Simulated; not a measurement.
# How long does PBE0 take for C4H7CuN2O?

C4H7CuN2O has 15 atoms, and is taken here with a charge of −1 and with spin multiplicity 2. A run at the PBE0-D4/def2-TZVPD level (373 basis functions) needed 62 s, on 4 threads of an Arm Neoverse V2. Every run below took under five minutes.

Neighbour distances include: Cu–O 1.79 Å, Cu–C 1.87 Å, C–O 1.37 Å, C–N 1.35 to 1.38 Å. Single points, computed with an electronic-structure code. Settings: def2-TZVPD (373 functions); unrestricted; no search from other starts. Each run used 4 threads of an Arm Neoverse V2.
- PBE-D4 (started from an earlier run): 34 s; energy −1981.39600 hartree
- PBE0-D4: 62 s; energy −1981.38843 hartree

No ratio is drawn from the two times, since the runs differ in settings. The highest filled level lies above zero in at least one run, where the extra charge is then held only by the finite basis.

The PBE0-D4 run was launched with `dft run in.yaml --threads 4 --pin off --events-out ev --progress --plain --max-ram 4787MiB`.

Times are wall-clock times, each measured once on a shared host, where other jobs can slow it. The times of the program are those of a development build of December 2026. The results hold for the settings shown, and need not be converged.
